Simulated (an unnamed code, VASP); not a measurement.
# CdTe: results and run times by method

The system is a crystal of composition CdTe. A run at the HSE06 level (2 atoms, 4×4×4 k mesh) finished in 4.0 min in VASP, with 1 MPI rank on an Intel Xeon 6975P-C (Granite Rapids).

Cell: 2 atoms, space group Pm-3m, edges of 3.761 Å, angles of 90°, 26.60 Å³ per atom. Single points, run with VASP 6.6.1. Settings: plane waves to 520 eV with PAW (Cd, Te); no spin polarisation.

| Method | k mesh | Gap (eV) | Pressure (GPa) | Wall time | Hardware | Notes |
| --- | --- | --- | --- | --- | --- | --- |
| PBE | 6×6×6 | none | 0.8 | 8.0 s | 1 MPI rank, AMD EPYC 9R45 (Zen 5) | also fields on a grid |
| r²SCAN | 6×6×6 | none | 0.2 | 28 s | 1 MPI rank, Intel Xeon 6975P-C (Granite Rapids) | also fields on a grid |
| HSE06 | 4×4×4 | none | 1.0 | 4.0 min | 1 MPI rank, Intel Xeon 6975P-C (Granite Rapids) |  |

No ratio to PBE is drawn for r²SCAN or HSE06, since the runs differ in hardware and settings. The times of r²SCAN and HSE06 include a first step with PBE, which took 6.7 s and 4.0 s.

The cell is the same as above. Single points with forces and stress, computed with the unnamed code. Settings: no spin polarisation.

| Method | Basis | k mesh | Gap (eV) | Pressure (GPa) | Notes |
| --- | --- | --- | --- | --- | --- |
| PBE | PAW, 420 eV | 8×8×8 | none | 0.8 | also bands on a path |
| r²SCAN | PAW, 500 eV | 6×6×6 | none | 0.0 | also fields on a grid |
| HSE06 | PAW, 420 eV | 6×6×6 | none | −0.6 | also fields on a grid |

No ratio to PBE is drawn for r²SCAN or HSE06, since the runs differ in hardware or settings.

Starting cell: 2 atoms, space group Pm-3m, edges of 3.778 Å, angles of 90°, 26.95 Å³ per atom. Relaxation of cell and atoms, run with the unnamed code. Settings: plane waves to 500 eV with PAW; a 6×6×6 k mesh; no spin polarisation; r²SCAN. Result: relaxed volume 26.60 Å³/atom, no gap.

Each step of the HSE06 (VASP) run was launched with `mpirun -np 1 vasp_std > vasp.out`.

Each time is the wall time of a single run on a shared host, where other jobs can slow it. Results belong to these settings; their convergence is not shown here.
